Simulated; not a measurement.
Timings for Be4TeO3: PBE and r²SCAN

The system is a crystal of composition Be4TeO3. A run at the r²SCAN level (8 atoms, 6×6×6 k mesh) needed 5.9 s, on 2 threads of an Arm Neoverse V1. Every run below took under ten seconds.

Cell: 8 atoms, space group P-43m, edges of 4.365 Å, angles of 90°, 10.39 Å³ per atom. Single points with forces and stress, computed with an electronic-structure code. Settings: a 6×6×6 k mesh; no spin polarisation. Each one ran with 2 threads of an Arm Neoverse V1.

Method  Basis        Gap (eV)  Pressure (GPa)  Largest force (eV/Å)  Wall time  Notes
PBE     PAW, 420 eV  none      2.0             0.171                 3.4 s      also bands on a path
r²SCAN  PAW, 500 eV  0.18      0.0             0.001                 5.9 s

No cost ratio is given, since the runs differ in settings.

The r²SCAN run was launched with:
    dft run input.yaml --threads 2 --pin off --max-ram 3686MiB --backend cpu --events-out ev --progress --plain --runs-dir out

Times are wall-clock times, each measured once on a shared host, where other jobs can slow it. The program was a development build of December 2026, and later builds may differ in speed. Gaps are read on the k mesh, which can miss the band edges. Results belong to these settings; their convergence is not shown here.
